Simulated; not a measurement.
# The cost of calculations on SiNH8

SiNH8 (SMILES [NH4+].[SiH4]) has 10 atoms, and is taken here with a charge of +1 and with spin multiplicity 1. A run at the CCSD(T)/def2-TZVPPD level (221 basis functions) needed 43 s, on 2 threads of an Arm Neoverse V1. Every run below took under a minute.

Neighbour distances: Si–H 1.48 to 1.51 Å, N–H 1.02 to 1.04 Å. No bond of normal length joins NH4 and SiH4, which come within 1.56 Å. Single points, computed with an electronic-structure code. Hardware for each run: 2 threads of an Arm Neoverse V1.

| Method | Basis | Energy (hartree) | Correlation energy (hartree) | HOMO–LUMO gap (eV) | Wall time | Notes |
| --- | --- | --- | --- | --- | --- | --- |
| BLYP-D4 | def2-TZVPPD (221 functions) | −348.78893 | – | – | 2.3 s |  |
| PBE-D4 | def2-TZVPPD (221 functions) | −348.58504 | – | – | 1.9 s |  |
| B97M-V | def2-TZVPPD (221 functions) | −348.73358 | – | – | 8.5 s |  |
| r²SCAN-D4 | def2-TZVPPD (221 functions) | −348.75421 | – | – | 3.6 s |  |
| HF | STO-3G (22 functions) | −343.78496 | – | – | 0.10 s |  |
| B3LYP-D4 | def2-TZVPPD (221 functions) | −348.85863 | – | – | 3.1 s |  |
| HSE06-D4 | def2-TZVPPD (221 functions) | −348.61542 | – | – | 3.0 s |  |
| PBE0-D4 | def2-TZVPPD (221 functions) | −348.62610 | – | 8.15 | 2.7 s |  |
| B2PLYP | def2-TZVPPD (221 functions) | −348.64506 | – | – | 4.7 s | 6 frozen orbitals |
| MP2 | def2-QZVPPD (403 functions) | −348.24302 | −0.40134 | – | 15 s | 6 frozen orbitals |
| CCSD(T) | def2-TZVPPD (221 functions) | −348.26277 | −0.43300 | – | 43 s | 6 frozen orbitals |

On like hardware and at like settings, PBE0-D4/def2-TZVPPD took about 1.5 times as long as PBE-D4/def2-TZVPPD, B2PLYP/def2-TZVPPD about 2.5 times and CCSD(T)/def2-TZVPPD about 23 times. No ratio to PBE-D4/def2-TZVPPD is drawn for MP2/def2-QZVPPD, since the runs differ in settings.

The CCSD(T)/def2-TZVPPD run was launched with `dft run in.yaml --threads 2 --pin off --events-out ev --progress --plain --max-ram 5222MiB`.

Times are wall-clock times, each measured once on a shared host, where other jobs can slow it. The program was a development build of December 2026, and later builds may differ in speed. Unless noted, its times include a search for a lower state from other starts. The results hold for the settings shown, and need not be converged.
